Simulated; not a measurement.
C5H13N2 at 3 levels of theory: results, times and hardware

C5H13N2 (SMILES NC1CCC[NH2+]C1) has 20 atoms, and is taken here with a charge of +1 and with spin multiplicity 1. A run at the CCSD(T)/def2-SVP level (163 basis functions) needed 77 s, on 2 threads of an Intel Xeon at 2.7 GHz.

Neighbour distances: C–N 1.46 to 1.50 Å, C–C 1.52 to 1.53 Å, N–H 1.02 to 1.05 Å, C–H 1.10 Å. Single points, run with an electronic-structure code. Each one ran with 2 threads of an Intel Xeon at 2.7 GHz.

Method   Basis                       Energy (hartree)  Correlation energy (hartree)  Wall time  Notes
MP2      def2-TZVPP (399 functions)  −307.00379        −1.28162                      26 s       7 frozen orbitals
CCSD(T)  def2-SVP (163 functions)    −306.54719        −1.16108                      77 s       7 frozen orbitals

No ratio is drawn from the two times, since the runs differ in settings.

Another geometry was used too. Neighbour distances: C–N 1.47 to 1.48 Å, C–C 1.52 to 1.54 Å, N–H 1.01 to 1.08 Å, C–H 1.09 to 1.10 Å. Single point, computed with an electronic-structure code. Settings: def2-SVP (163 functions); no search from other starts. r²SCAN-D4 took 4.2 s on 2 threads of an Intel Xeon at 2.7 GHz. Result: energy −307.23463 hartree, HOMO–LUMO gap 7.67 eV.

The CCSD(T)/def2-SVP run was launched with:
    dft run input.yaml --threads 2 --pin off --max-ram 5220MiB --events-out events.jsonl --progress --plain --runs-dir runs

Each time is the wall time of a single run on a host shared with other jobs, which makes it rough. The program was a development build of December 2026, and later builds may differ in speed. Unless noted, its times include a search for a lower state from other starts. The results hold for the settings shown, and need not be converged.
